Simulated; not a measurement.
# TlSb: results and run times by method

The system is a crystal of composition TlSb. A run at the HSE06-D3(BJ) level (2 atoms, 6×6×6 k mesh) finished in 26 s, on 4 threads of an Arm Neoverse V1.

Cell: 2 atoms, space group F-43m, edges of 4.803 Å, angles of 60°, 39.17 Å³ per atom. Single points with forces and stress, run with an electronic-structure code. Settings: a 6×6×6 k mesh; no spin polarisation. Hardware for each run: 4 threads of an Arm Neoverse V1.
- LDA (plane waves to 420 eV with PAW): 0.96 s; no gap, pressure −2.9 GPa
- PBE (plane waves to 420 eV with PAW): 0.87 s; no gap, pressure 0.1 GPa
- r²SCAN-D3(BJ)-ATM (plane waves to 500 eV with PAW): 1.9 s; no gap, pressure −1.8 GPa
- HSE06-D3(BJ) (plane waves to 420 eV with PAW; also DOS, populations and fields on a grid): 26 s; no gap, pressure −3.6 GPa
- PBE0 (plane waves to 420 eV with PAW; also DOS and populations): 36 s; no gap, pressure −1.9 GPa

No ratio to PBE is drawn for r²SCAN-D3(BJ)-ATM, HSE06-D3(BJ) or PBE0, since the runs differ in settings.

Starting cell: 2 atoms, space group F-43m, edges of 4.709 Å, angles of 60°, 36.92 Å³ per atom. Relaxation of cell and atoms, run with an electronic-structure code. Settings: plane waves to 500 eV with PAW; a 6×6×6 k mesh; no spin polarisation. r²SCAN+rVV10 took 18 s on 2 threads of an Intel Xeon Platinum 8488C (Sapphire Rapids). Result: relaxed volume 36.79 Å³/atom, no gap.

The HSE06-D3(BJ) run was launched with `dft run input.yaml --threads 4 --pin off --max-ram 8192MiB --backend cpu --events-out ev --progress --plain --runs-dir out`.

Times are wall-clock times, each measured once on a shared host, where other jobs can slow it. The program was a development build of December 2026, and later builds may differ in speed. Results belong to these settings; their convergence is not shown here.
